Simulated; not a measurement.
# C3H3BrO2 at 3 levels of theory: results, times and hardware

C3H3BrO2 (SMILES C=C(Br)OC=O) has 9 atoms, and is taken here as neutral and with spin multiplicity 1. A run at the CCSD(T)/def2-SVP level (117 basis functions) needed 21 s, on 2 threads of an Intel Xeon at 2.7 GHz. Every run below took under a minute.

Neighbour distances: C–Br 1.89 Å, C–O 1.19 to 1.37 Å, C–C 1.34 Å, C–H 1.09 to 1.11 Å. Single points, computed with an electronic-structure code. Hardware for each run: 2 threads of an Intel Xeon at 2.7 GHz.

| Method | Basis | Energy (hartree) | Correlation energy (hartree) | Wall time | Notes |
| --- | --- | --- | --- | --- | --- |
| MP2 | def2-TZVPP (245 functions) | −2838.77378 | −1.21123 | 10 s | 14 frozen orbitals |
| CCSD(T) | def2-SVP (117 functions) | −2837.97456 | −1.04207 | 21 s | 14 frozen orbitals |

No cost ratio is given, since the runs differ in settings.

Another geometry was used too. Neighbour distances: C–Br 1.90 Å, C–O 1.19 to 1.37 Å, C–C 1.32 Å, C–H 1.07 to 1.10 Å. Single point, run with an electronic-structure code. Settings: def2-SVP (117 functions); no search from other starts. r²SCAN-D4 took 1.5 s on 2 threads of an Intel Xeon at 2.7 GHz. Result: energy −2840.03278 hartree.

The CCSD(T)/def2-SVP run was launched with `dft run input.yaml --threads 2 --pin off --max-ram 4350MiB --events-out events.jsonl --progress --plain --runs-dir runs`.

Each time is the wall time of a single run on a shared host, where other jobs can slow it. The times of the program are those of a development build of December 2026. Unless noted, its times include a search for a lower state from other starts. Results belong to these settings; their convergence is not shown here.
